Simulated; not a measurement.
# C3H6S: results and run times by method

C3H6S (SMILES CCC=S) has 10 atoms, and is taken here as neutral and with spin multiplicity 1. A run at the CCSD(T)/def2-TZVPP level (219 basis functions) needed 73 s, on 2 threads of an AMD EPYC 7B13 (Zen 3). Every run below took under five minutes.

Neighbour distances: C–S 1.61 Å, C–C 1.49 to 1.53 Å, C–H 1.09 to 1.10 Å. Single points, computed with an electronic-structure code. Each run used 2 threads of an AMD EPYC 7B13 (Zen 3).

| Method | Basis | Energy (hartree) | Correlation energy (hartree) | HOMO–LUMO gap (eV) | Dipole (D) | Wall time | Notes |
| --- | --- | --- | --- | --- | --- | --- | --- |
| BLYP-D4 | def2-TZVPP (219 functions) | −516.10503 | – | 2.16 | – | 2.1 s |  |
| revPBE-D4 | def2-TZVPP (219 functions) | −516.07132 | – | 2.18 | – | 2.1 s |  |
| B97M-V | def2-TZVPP (219 functions) | −516.05692 | – | 2.64 | – | 8.5 s |  |
| r²SCAN-D4 | def2-TZVPP (219 functions) | −516.05299 | – | 2.49 | 2.68 | 4.5 s | also forces |
| HSE06-D4 | def2-TZVPP (219 functions) | −515.85809 | – | 3.54 | – | 3.3 s |  |
| PBE0-D4 | def2-TZVPP (219 functions) | −515.87320 | – | 4.33 | – | 3.1 s |  |
| r²SCAN0-D4 | def2-TZVPP (219 functions) | −516.03726 | – | 4.54 | – | 4.6 s |  |
| PBE-QIDH | def2-TZVPP (219 functions) | −515.76441 | – | – | – | 6.5 s | 8 frozen orbitals |
| MP2 | def2-QZVPP (421 functions) | −515.40643 | −0.72909 | – | – | 24 s | 8 frozen orbitals |
| RPA@PBE | def2-TZVPP (219 functions) | −515.76689 | −1.14862 | – | – | 4.8 s | 8 frozen orbitals |
| CCSD(T) | def2-TZVPP (219 functions) | −515.42023 | −0.75969 | – | – | 73 s | 8 frozen orbitals |

At the same numerical settings on the same kind of machine, PBE-QIDH/def2-TZVPP took about 3.1 times as long as BLYP-D4/def2-TZVPP, RPA@PBE/def2-TZVPP about 2.3 times and CCSD(T)/def2-TZVPP about 35 times. No ratio to BLYP-D4/def2-TZVPP is drawn for r²SCAN-D4/def2-TZVPP or MP2/def2-QZVPP, since the runs differ in settings.

The CCSD(T)/def2-TZVPP run was launched with `dft run in.yaml --threads 2 --pin off --events-out ev --progress --plain --max-ram 4352MiB`.

Each time is the wall time of a single run on a shared host, where other jobs can slow it. The times of the program are those of a development build of December 2026. Unless noted, its times include a search for a lower state from other starts. The results hold for the settings shown, and need not be converged.
